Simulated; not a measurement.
# The cost of calculations on Cd4Te2Br4

Cd4Te2Br4 has 10 atoms, and is taken here as neutral and with spin multiplicity 3, which need not be its ground state. A run at the r²SCAN-D4/def2-SVP level (304 basis functions) took 74 s, on 6 threads of an Intel Xeon at 2.7 GHz, building on an earlier run. Every run below took under five minutes.

Neighbour distances: Cd–Te 2.66 to 2.96 Å, Cd–Br 2.42 to 2.45 Å. Single points, run with an electronic-structure code. Settings: def2-SVP (304 functions); unrestricted; no search from other starts; core potential. Each one ran with 6 threads of an Intel Xeon at 2.7 GHz.
- PBE-D4: 35 s; energy −11501.10345 hartree
- r²SCAN-D4 (started from an earlier run): 74 s; energy −11503.04902 hartree

No cost ratio is given, since the runs differ in settings.

The r²SCAN-D4 run was launched with `dft run in.yaml --threads 6 --pin off --events-out ev --progress --plain --max-ram 7833MiB`.

Each time is the wall time of a single run on a shared host, where other jobs can slow it. The program was a development build of December 2026, and later builds may differ in speed. The results hold for the settings shown, and need not be converged.
